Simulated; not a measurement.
# Si5: results and run times by method

Si5 has 5 atoms, and is taken here with a charge of −2 and with spin multiplicity 3, which need not be its ground state. A run at the PBE0-D4/def2-TZVPD level (215 basis functions) needed 30 s, on 4 threads of an Arm Neoverse V2. Every run below took under a minute.

Neighbour distances: Si–Si 2.39 to 2.56 Å. Single points, computed with an electronic-structure code. Settings: def2-TZVPD (215 functions); unrestricted; no search from other starts. Each one ran with 4 threads of an Arm Neoverse V2.

| Method | Energy (hartree) | Wall time | Notes |
| --- | --- | --- | --- |
| PBE-D4 | −1446.69679 | 14 s | started from an earlier run |
| r²SCAN-D4 | −1447.27207 | 41 s | started from an earlier run |
| PBE0-D4 | −1446.80701 | 30 s |  |

No ratio to PBE-D4 is drawn for r²SCAN-D4 or PBE0-D4, because of different settings or a start from an earlier run. The highest filled level lies above zero in at least one run, where the extra charge is then held only by the finite basis.

The PBE0-D4 run was launched with `dft run in.yaml --threads 4 --pin off --events-out ev --progress --plain --max-ram 3916MiB`.

Times are wall-clock times, each measured once on a host shared with other jobs, which makes it rough. The times of the program are those of a development build of December 2026. The results hold for the settings shown, and need not be converged.
